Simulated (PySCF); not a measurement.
# How long does B3LYP take for C6H11NOSi?

C6H11NOSi (SMILES CC(C)c1ocnc1[SiH3]) has 20 atoms, and is taken here as neutral and with spin multiplicity 1. A run at the B3LYP/def2-SVP level (185 basis functions) finished in 14 s in PySCF, on 1 thread of an Arm Neoverse V2. Every run below took under a minute.

Neighbour distances include: Si–C 1.87 Å, C–O 1.34 to 1.36 Å, C–N 1.29 to 1.38 Å, C–C 1.37 to 1.53 Å. NMR calculation, computed with PySCF 2.14.0 (with in-house routines). Settings: pcSseg-1 (215 functions); density fitting; continuum solvent, acetone. B97-2 took 35 s on 1 thread of an Arm Neoverse V2. Result: mean C shielding 97.9 ppm, mean H shielding 28.79 ppm, HOMO–LUMO gap 6.45 eV.

The geometry is the same as above. Single point, computed with PySCF 2.14.0 (with in-house routines). Settings: def2-SVP (185 functions); density fitting; continuum solvent, acetone. B3LYP took 14 s on 1 thread of an Arm Neoverse V2. Result: energy −654.37744 hartree, HOMO–LUMO gap 6.37 eV, dipole 2.81 D.

Times are wall-clock times, each measured once on a host shared with other jobs, which makes it rough. The results hold for the settings shown, and need not be converged.
